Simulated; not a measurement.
# InGaN2 at 6 levels of theory: results, times and hardware

The system is a crystal of composition InGaN2. A run at the G₀W₀@PBE level (4 atoms, 4×4×4 k mesh) finished in 15 min, on 2 threads of an Intel Xeon at 2.5 GHz (Skylake/Cascade Lake).

Cell: 4 atoms, space group P-4m2, edges of 3.340, 3.340 and 4.792 Å, angles of 90°, 13.36 Å³ per atom. Single points, computed with an electronic-structure code. Settings: no spin polarisation.

| Method | Basis | k mesh | Gap (eV) | Pressure (GPa) | Largest force (eV/Å) | Wall time | Hardware | Notes |
| --- | --- | --- | --- | --- | --- | --- | --- | --- |
| PBE | PAW, 420 eV | 6×6×4 | 0.32 | 4.8 | 0.023 | 1.7 s | 4 threads, Arm Neoverse V1 | also forces, stress and fields on a grid |
| r²SCAN | PAW, 500 eV | 6×6×4 | 0.64 | 0.0 | 0.001 | 5.8 s | 2 threads, Arm Neoverse V1 | also forces and stress |
| HSE06 | PAW, 420 eV | 4×4×4 | 1.39 | −0.9 | 0.143 | 33 s | 4 threads, Intel Xeon Platinum 8259CL (Cascade Lake) | also forces, stress and bands on a path |
| G₀W₀@HSE06 | PAW, 420 eV | 4×4×4 | 1.49 | – | – | 7.7 min | 2 threads, Intel Xeon at 2.5 GHz (Skylake/Cascade Lake) | 201 empty bands; screening to 140 eV; contour deformation |
| G₀W₀@LDA | PAW, 420 eV | 4×4×4 | 0.83 | – | – | 4.5 min | 2 threads, Intel Xeon at 2.5 GHz (Skylake/Cascade Lake) | 201 empty bands; screening to 140 eV; contour deformation |
| G₀W₀@PBE | PAW, 420 eV | 4×4×4 | 0.78 | – | – | 15 min | 2 threads, Intel Xeon at 2.5 GHz (Skylake/Cascade Lake) | 369 empty bands; screening to 210 eV; contour deformation |

No ratio to PBE is drawn for the higher levels, since the runs differ in hardware and settings. The 1.49 eV of G₀W₀@HSE06 is a quasiparticle gap; its starting point has 1.39 eV.

Starting cell: 8 atoms, space group P-4m2, edges of 3.379, 3.379 and 9.664 Å, angles of 90°, 13.79 Å³ per atom. Relaxation of cell and atoms, computed with an electronic-structure code. Settings: plane waves to 500 eV with PAW; an 8×8×4 k mesh; no spin polarisation. r²SCAN took 1.9 min on 4 threads of an Intel Xeon at 2.5 GHz (Skylake/Cascade Lake). Result: relaxed volume 13.36 Å³/atom, gap 0.63 eV.

The G₀W₀@PBE run was launched with `dft run input.yaml --threads 2 --pin off --max-ram 3686MiB --backend cpu --events-out ev --progress --plain --runs-dir out`.

Times are wall-clock times, each measured once on a host shared with other jobs, which makes it rough. The program was a development build of December 2026, and later builds may differ in speed. Gaps are read on the k mesh, which can miss the band edges. Results belong to these settings; their convergence is not shown here.
